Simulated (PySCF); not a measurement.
How long does CCSD(T) take for AlH4F?

AlH4F has 6 atoms, and is taken here as neutral and with spin multiplicity 1. A run at the CCSD(T)/def2-TZVPP level (129 basis functions) took 63 s in PySCF, on 1 thread of an Intel Xeon at 2.3 GHz. Every run below took under five minutes.

Neighbour distances: Al–F 2.11 Å, Al–H 1.58 to 1.61 Å, F–H 0.94 Å. Single points, computed with PySCF 2.14.0. Settings: def2-TZVPP (129 functions); density fitting. Each run used 1 thread of an Intel Xeon at 2.3 GHz.

Method     Energy (hartree)  Correlation energy (hartree)  HOMO–LUMO gap (eV)  Dipole (D)  Wall time  Notes
PBE-D4     −344.46417        –                             5.16                2.17        30 s
SVWN5      −342.97490        –                             4.96                2.13        6.7 s
r²SCAN-D4  −344.63461        –                             5.98                2.23        30 s
B3LYP-D4   −344.74365        –                             6.84                2.19        8.4 s
PBE0-D4    −344.49189        –                             7.30                2.19        7.2 s
ωB97M-V    −344.64954        –                             11.17               2.21        34 s
B2PLYP     −344.53321        –                             –                   –           8.1 s      6 frozen orbitals
MP2        −344.08741        −0.37087                      –                   –           1.6 s      6 frozen orbitals
CCSD(T)    −344.12146        −0.40491                      –                   –           63 s       6 frozen orbitals

On like hardware and at like settings, ωB97M-V took about 1.1 times as long as PBE-D4, B2PLYP about 0.27 times and CCSD(T) about 2.1 times. A ratio under one can come from fewer iterations or a quieter host. No ratio to PBE-D4 is drawn for MP2, because of a very short run. MP2 gives 92 % of the correlation energy of CCSD(T).

The CCSD(T) run was launched with:
    python input.py

Each time is the wall time of a single run on a host shared with other jobs, which makes it rough. The results hold for the settings shown, and need not be converged.
